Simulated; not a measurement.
# The cost of calculations on LaSi6N3H18

LaSi6N3H18 has 28 atoms, and is taken here as neutral and with spin multiplicity 1. A run at the MP2/def2-SVP level (272 basis functions) finished in 15 s, on 4 threads of an Arm Neoverse V1, building on an earlier run. Every run below took under five minutes.

Neighbour distances include: La–Si 3.22 to 3.69 Å, La–N 2.38 Å, Si–N 1.72 to 1.74 Å, La–H 2.63 to 2.64 Å. Single points, run with an electronic-structure code. Settings: no search from other starts; core potential; started from an earlier run. Hardware for each run: 4 threads of an Arm Neoverse V1.

| Method | Basis | Energy (hartree) | Correlation energy (hartree) | HOMO–LUMO gap (eV) | Dipole (D) | Wall time | Notes |
| --- | --- | --- | --- | --- | --- | --- | --- |
| PBE-D4 | def2-TZVP (463 functions) | −1942.88647 | – | 3.70 | – | 18 s |  |
| revPBE-D4 | def2-TZVP (463 functions) | −1943.66242 | – | 3.83 | – | 18 s |  |
| r²SCAN-D4 | def2-TZVP (463 functions) | −1943.75117 | – | 4.20 | – | 30 s |  |
| BHLYP-D4 | def2-TZVP (463 functions) | −1943.85319 | – | 7.60 | – | 42 s |  |
| PBE0-D4 | def2-TZVP (463 functions) | −1943.06084 | – | 5.66 | 3.22 | 63 s | also forces |
| MP2 | def2-SVP (272 functions) | −1939.44495 | −1.30505 | – | – | 15 s | 33 frozen orbitals |

No ratio to PBE-D4/def2-TZVP is drawn for the higher levels, because of different settings or a start from an earlier run.

The MP2/def2-SVP run was launched with `dft run in.yaml --threads 4 --pin off --events-out ev --progress --plain --max-ram 6963MiB`.

Each time is the wall time of a single run on a shared host, where other jobs can slow it. The program was a development build of December 2026, and later builds may differ in speed. Results belong to these settings; their convergence is not shown here.
